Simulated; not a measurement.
# Timings for C2H5BBe: HF and r²SCAN

C2H5BBe has 9 atoms, and is taken here as neutral and with spin multiplicity 1. A run at the r²SCAN-D4/def2-SVP level (76 basis functions) took 1.8 s, on 1 thread of an Arm Neoverse V2. Every run below took under ten seconds.

Neighbour distances include: C–C 1.49 Å, B–C 1.40 Å, Be–C 1.73 to 1.90 Å, C–H 1.08 to 1.09 Å. Single points, run with an electronic-structure code. Each run used 1 thread of an Arm Neoverse V2.
- r²SCAN-D4 (def2-SVP, 76 functions; no search from other starts): 1.8 s; energy −118.53903 hartree
- HF (STO-3G, 25 functions): 0.12 s; energy −116.41791 hartree

No ratio is drawn from the two times, since the runs differ in settings.

The r²SCAN-D4/def2-SVP run was launched with `dft run input.yaml --threads 1 --pin off --max-ram 2610MiB --events-out events.jsonl --progress --plain --runs-dir runs`.

Times are wall-clock times, each measured once on a host shared with other jobs, which makes it rough. The program was a development build of December 2026, and later builds may differ in speed. Unless noted, its times include a search for a lower state from other starts. The results hold for the settings shown, and need not be converged.
